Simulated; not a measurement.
# The cost of calculations on C3H7BO

C3H7BO has 12 atoms, and is taken here as neutral and with spin multiplicity 1. A run at the CCSD(T)/def2-TZVPP level (253 basis functions) took 2.2 min, on 4 threads of an Arm Neoverse V1.

Neighbour distances include: C–O 1.36 Å, C–C 1.47 to 1.67 Å, B–C 1.50 to 1.98 Å, O–H 0.96 Å. Single points, run with an electronic-structure code. Each run used 4 threads of an Arm Neoverse V1.

| Method | Basis | Energy (hartree) | Correlation energy (hartree) | HOMO–LUMO gap (eV) | Dipole (D) | Wall time | Notes |
| --- | --- | --- | --- | --- | --- | --- | --- |
| PBE-D4 | def2-TZVPP (253 functions) | −218.35507 | – | 5.72 | 1.21 | 2.4 s | also forces |
| r²SCAN-D4 | def2-TZVPP (253 functions) | −218.50607 | – | 6.34 | 1.18 | 4.5 s | also forces |
| B3LYP-D4 | def2-TZVPP (253 functions) | −218.65229 | – | 7.39 | 1.11 | 4.1 s | also forces |
| PBE0-D4 | def2-TZVPP (253 functions) | −218.37816 | – | 7.87 | – | 2.5 s |  |
| ωB97X-V | def2-TZVPP (253 functions) | −218.56809 | – | 12.14 | – | 7.0 s |  |
| B2PLYP | def2-TZVPP (253 functions) | −218.44099 | – | – | – | 4.8 s | 5 frozen orbitals |
| MP2 | def2-QZVPP (495 functions) | −218.16503 | −0.91372 | – | – | 23 s | 5 frozen orbitals |
| CCSD(T) | def2-TZVPP (253 functions) | −218.16978 | −0.92860 | – | – | 2.2 min | 5 frozen orbitals |

On like hardware and at like settings, r²SCAN-D4/def2-TZVPP took about 1.9 times as long as PBE-D4/def2-TZVPP, and B3LYP-D4/def2-TZVPP about 1.7 times. No ratio to PBE-D4/def2-TZVPP is drawn for the other higher levels, since the runs differ in settings.

The CCSD(T)/def2-TZVPP run was launched with `dft run in.yaml --threads 4 --pin off --events-out ev --progress --plain --max-ram 10444MiB`.

Times are wall-clock times, each measured once on a shared host, where other jobs can slow it. The times of the program are those of a development build of December 2026. Unless noted, its times include a search for a lower state from other starts. The results hold for the settings shown, and need not be converged.
